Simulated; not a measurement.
# CH4BCl3: results and run times by method

CH4BCl3 has 9 atoms, and is taken here as neutral and with spin multiplicity 1. A run at the CCSD(T)/def2-TZVPP level (244 basis functions) took 67 s, on 4 threads of an Intel Xeon Platinum 8488C (Sapphire Rapids).

Neighbour distances: B–Cl 1.77 to 2.11 Å, B–C 1.72 Å, Cl–H 1.55 Å, C–H 1.09 Å. The geometry comes from a search for a transition state. Single points, run with an electronic-structure code. Hardware for each run: 4 threads of an Intel Xeon Platinum 8488C (Sapphire Rapids).

| Method | Basis | Energy (hartree) | Correlation energy (hartree) | HOMO–LUMO gap (eV) | Wall time | Notes |
| --- | --- | --- | --- | --- | --- | --- |
| BLYP-D4 | def2-TZVPP (244 functions) | −1446.04064 | – | – | 1.4 s |  |
| PBE-D4 | def2-TZVPP (244 functions) | −1445.42781 | – | – | 1.4 s |  |
| B97M-V | def2-TZVPP (244 functions) | −1445.73196 | – | – | 4.8 s |  |
| r²SCAN-D4 | def2-TZVPP (244 functions) | −1445.95035 | – | – | 2.6 s |  |
| HF | STO-3G (41 functions) | −1427.82173 | – | – | 0.15 s |  |
| B3LYP-D4 | def2-TZVPP (244 functions) | −1446.13630 | – | – | 2.1 s |  |
| PBE0-D4 | def2-TZVPP (244 functions) | −1445.54742 | – | 8.45 | 2.4 s |  |
| ωB97M-V | def2-TZVPP (244 functions) | −1445.96745 | – | – | 5.5 s |  |
| PBE-QIDH | def2-TZVPP (244 functions) | −1445.28012 | – | – | 3.8 s | 17 frozen orbitals |
| MP2 | def2-QZVPP (444 functions) | −1444.47063 | −0.97571 | – | 14 s | 17 frozen orbitals |
| RPA@PBE | def2-TZVPP (244 functions) | −1444.86614 | −1.46884 | – | 3.2 s | 17 frozen orbitals |
| CCSD(T) | def2-TZVPP (244 functions) | −1444.44993 | −0.99586 | – | 67 s | 17 frozen orbitals |

On like hardware and at like settings, PBE-QIDH/def2-TZVPP took about 2.6 times as long as PBE-D4/def2-TZVPP, RPA@PBE/def2-TZVPP about 2.2 times and CCSD(T)/def2-TZVPP about 46 times. No ratio to PBE-D4/def2-TZVPP is drawn for MP2/def2-QZVPP, since the runs differ in settings.

The CCSD(T)/def2-TZVPP run was launched with `dft run in.yaml --threads 4 --pin off --events-out ev --progress --plain --max-ram 9574MiB`.

Times are wall-clock times, each measured once on a host shared with other jobs, which makes it rough. The times of the program are those of a development build of December 2026. Unless noted, its times include a search for a lower state from other starts. The results hold for the settings shown, and need not be converged.
